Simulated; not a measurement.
# How long does CCSDT(Q) take for WNCl?

WNCl has 3 atoms, and is taken here with a charge of +1 and with spin multiplicity 4, which need not be its ground state. A run at the CCSDT(Q)/def2-SVP level (64 basis functions) took 28 s, on one NVIDIA H100 GPU and 2 threads of an AMD EPYC 7R13 (Zen 3). Every run below took under a minute.

Neighbour distances: W–Cl 2.29 Å, W–N 1.75 Å. Single points, computed with an electronic-structure code. Settings: def2-SVP (64 functions); unrestricted; core potential.

| Method | Energy (hartree) | Correlation energy (hartree) | Wall time | Hardware | Notes |
| --- | --- | --- | --- | --- | --- |
| PBE | −581.22492 | – | 19 s | 1 thread, AMD EPYC 7R13 (Zen 3) |  |
| r²SCAN | −581.40576 | – | 45 s | 1 thread, AMD EPYC 7R13 (Zen 3) | also forces |
| HF | −579.77506 | – | 14 s | 1 thread, AMD EPYC 7R13 (Zen 3) |  |
| B3LYP | −581.45586 | – | 6.0 s | 1 thread, AMD EPYC 7R13 (Zen 3) |  |
| CAM-B3LYP | −581.34614 | – | 6.5 s | 1 thread, AMD EPYC 7R13 (Zen 3) |  |
| ωB97M-V | −581.28201 | – | 19 s | 1 thread, AMD EPYC 7R13 (Zen 3) | also forces |
| B2PLYP | −581.02831 | – | 11 s | 1 thread, AMD EPYC 7R13 (Zen 3) | 10 frozen orbitals |
| RPA@PBE | −580.38548 | −0.68973 | 16 s | 1 thread, AMD EPYC 7R13 (Zen 3) | 10 frozen orbitals |
| CCSDT(Q) | −580.22206 | −0.44699 | 28 s | 1 × NVIDIA H100 + 2 threads, AMD EPYC 7R13 (Zen 3) | 10 frozen orbitals |

No ratio to PBE is drawn for the higher levels, because of different hardware or settings or searches for a lower state. ⟨S²⟩ of the unrestricted determinant reaches 4.26, against 3.75 for a pure spin state. The T1 diagnostic reaches 0.087, so coupled cluster is less dependable here than usual.

The CCSDT(Q) run was launched with `dft run in.yaml --threads 2 --pin off --events-out ev --progress --plain --max-ram 24576MiB --backend cuda --devices 0, --max-vram 18GiB`.

Each time is the wall time of a single run on a shared host, where other jobs can slow it. Other jobs may have used the GPU too. The times of the program are those of a development build of December 2026. Unless noted, its times include a search for a lower state from other starts. The results hold for the settings shown, and need not be converged.
